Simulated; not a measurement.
# What LDA and PBE0 cost for C2H5BBrFO

C2H5BBrFO has 11 atoms, and is taken here as neutral and with spin multiplicity 1. A geometry optimisation at the PBE0-D4/def2-SVP level (127 basis functions) took 2.7 min, on 2 threads of an Intel Xeon Platinum 8488C (Sapphire Rapids). Every run below took under five minutes.

Neighbour distances at the start include: B–Br 1.99 Å, C–F 1.41 Å, C–O 1.32 Å, B–C 1.55 to 1.64 Å. Geometry optimisations, computed with an electronic-structure code. Settings: def2-SVP (127 functions).
- LDA: 78 s on 2 threads of an Arm Neoverse V2; energy −2847.05828 hartree, dipole 1.39 D
- PBE0-D4: 2.7 min on 2 threads of an Intel Xeon Platinum 8488C (Sapphire Rapids); energy −2852.21769 hartree, dipole 1.19 D

No ratio is drawn from the two times, since the runs differ in hardware.

The PBE0-D4 run was launched with `dft run input.yaml --threads 2 --pin off --max-ram 3072MiB --backend cpu --events-out ev --progress --plain --runs-dir out`.

Times are wall-clock times, each measured once on a host shared with other jobs, which makes it rough. The times of the program are those of a development build of December 2026. Unless noted, its times include a search for a lower state from other starts. Results belong to these settings; their convergence is not shown here.
